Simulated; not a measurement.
# C2H2Ag at 6 levels of theory: results, times and hardware

C2H2Ag (SMILES C#C.[Ag+]) has 5 atoms, and is taken here with a charge of +1 and with spin multiplicity 1. A run at the CCSD(T)/def2-TZVPPD level (164 basis functions) took 30 s, on 2 threads of an Intel Xeon Platinum 8259CL (Cascade Lake). Every run below took under a minute.

Neighbour distances: C–C 1.21 Å, C–H 1.07 Å. No bond of normal length joins Ag and C2H2, which come within 2.89 Å. Single points, run with an electronic-structure code. Settings: def2-TZVPPD (164 functions); core potential. Each one ran with 2 threads of an Intel Xeon Platinum 8259CL (Cascade Lake).
- PBE-D4: 3.4 s; energy −223.98955 hartree
- r²SCAN-D4: 6.0 s; energy −224.07911 hartree
- B3LYP-D4: 4.2 s; energy −224.14742 hartree
- PBE0-D4: 4.7 s; energy −223.98307 hartree, HOMO–LUMO gap 5.09 eV
- ωB97M-V: 11 s; energy −223.99335 hartree
- CCSD(T) (2 frozen orbitals): 30 s; energy −223.71272 hartree, correlation energy −0.95209 hartree

With matching settings and hardware, r²SCAN-D4 took about 1.8 times as long as PBE-D4, ωB97M-V about 3.2 times and CCSD(T) about 8.7 times.

The CCSD(T) run was launched with `dft run in.yaml --threads 2 --pin off --events-out ev --progress --plain --max-ram 5222MiB`.

Each time is the wall time of a single run on a host shared with other jobs, which makes it rough. The program was a development build of December 2026, and later builds may differ in speed. Unless noted, its times include a search for a lower state from other starts. Results belong to these settings; their convergence is not shown here.
